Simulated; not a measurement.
# Timings for Sn27H34: PBE, B3LYP and more

Sn27H34 has 61 atoms, and is taken here with a charge of +1 and with spin multiplicity 2. A run at the B3LYP-D4/def2-SVP level (872 basis functions) needed 62 s, on one NVIDIA H100 GPU and 11 threads of an AMD EPYC 7R13 (Zen 3), building on an earlier run.

Neighbour distances: Sn–Sn 2.80 to 2.84 Å, Sn–H 1.72 to 1.73 Å. Single points, run with an electronic-structure code. Settings: def2-SVP (872 functions); unrestricted; no search from other starts; density fitting; core potential. Each run used one NVIDIA H100 GPU and 11 threads of an AMD EPYC 7R13 (Zen 3).

| Method | Energy (hartree) | Wall time | Notes |
| --- | --- | --- | --- |
| PBE-D4 | −5806.87461 | 21 s | started from an earlier run |
| B3LYP-D4 | −5809.02099 | 62 s | started from an earlier run |
| PBE0-D4 | −5807.19121 | 65 s |  |

No ratio to PBE-D4 is drawn for B3LYP-D4 or PBE0-D4, because of different settings or a start from an earlier run.

The B3LYP-D4 run was launched with `dft run in.yaml --threads 11 --pin off --events-out ev --progress --plain --max-ram 174080MiB --backend cuda --devices 0, --max-vram 75GiB`.

Times are wall-clock times, each measured once on a host shared with other jobs, which makes it rough. The program was a development build of December 2026, and later builds may differ in speed. Results belong to these settings; their convergence is not shown here.
